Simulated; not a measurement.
What PBE and r²SCAN cost for LiCu4

The system is a crystal of composition LiCu4. A run at the r²SCAN level (5 atoms, 16×16×16 k mesh) finished in 2.2 min, on 1 thread of an Arm Neoverse V2. Every run below took under five minutes.

Cell: 5 atoms, space group I4/mmm, edges of 9.577 Å, angles of 164.6°, 164.6° and 21.8°, 12.36 Å³ per atom. Single points with forces and stress, run with an electronic-structure code. Settings: a 16×16×16 k mesh; no spin polarisation. Each one ran with 1 thread of an Arm Neoverse V2.

Method  Basis        Gap (eV)  Pressure (GPa)  Largest force (eV/Å)  Wall time  Notes
PBE     PAW, 420 eV  none      0.0             0.001                 4.0 min    also bands on a path, DOS, Bader charges, populations and fields on a grid
r²SCAN  PAW, 500 eV  none      −4.6            0.225                 2.2 min

No cost ratio is given, since the runs differ in settings.

The r²SCAN run was launched with:
    dft run input.yaml --threads 1 --pin off --max-ram 2560MiB --backend cpu --events-out ev --progress --plain --runs-dir out

Times are wall-clock times, each measured once on a host shared with other jobs, which makes it rough. The program was a development build of December 2026, and later builds may differ in speed. Results belong to these settings; their convergence is not shown here.
